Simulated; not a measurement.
# How long does r²SCAN take for GaBH2OCl?

GaBH2OCl has 6 atoms, and is taken here with a charge of +1 and with spin multiplicity 1. A run at the r²SCAN-D4/def2-SVP level (88 basis functions) took 1.6 s, on 2 threads of an Intel Xeon Platinum 8488C (Sapphire Rapids). Every run below took under ten seconds.

Neighbour distances: Ga–O 2.19 Å, B–Cl 1.59 Å, B–O 1.22 Å. No bond of normal length joins GaBOCl, H and H, which come within 0.82 Å. Single points, run with an electronic-structure code. Each one ran with 2 threads of an Intel Xeon Platinum 8488C (Sapphire Rapids).

| Method | Basis | Energy (hartree) | HOMO–LUMO gap (eV) | Wall time | Notes |
| --- | --- | --- | --- | --- | --- |
| r²SCAN-D4 | def2-SVP (88 functions) | −2485.58615 | 5.69 | 1.6 s | no search from other starts |
| HF | STO-3G (39 functions) | −2454.64557 | – | 1.5 s |  |

No cost ratio is given, since the runs differ in settings.

The r²SCAN-D4/def2-SVP run was launched with `dft run input.yaml --threads 2 --pin off --max-ram 4350MiB --events-out events.jsonl --progress --plain --runs-dir runs`.

Each time is the wall time of a single run on a host shared with other jobs, which makes it rough. The times of the program are those of a development build of December 2026. Unless noted, its times include a search for a lower state from other starts. The results hold for the settings shown, and need not be converged.
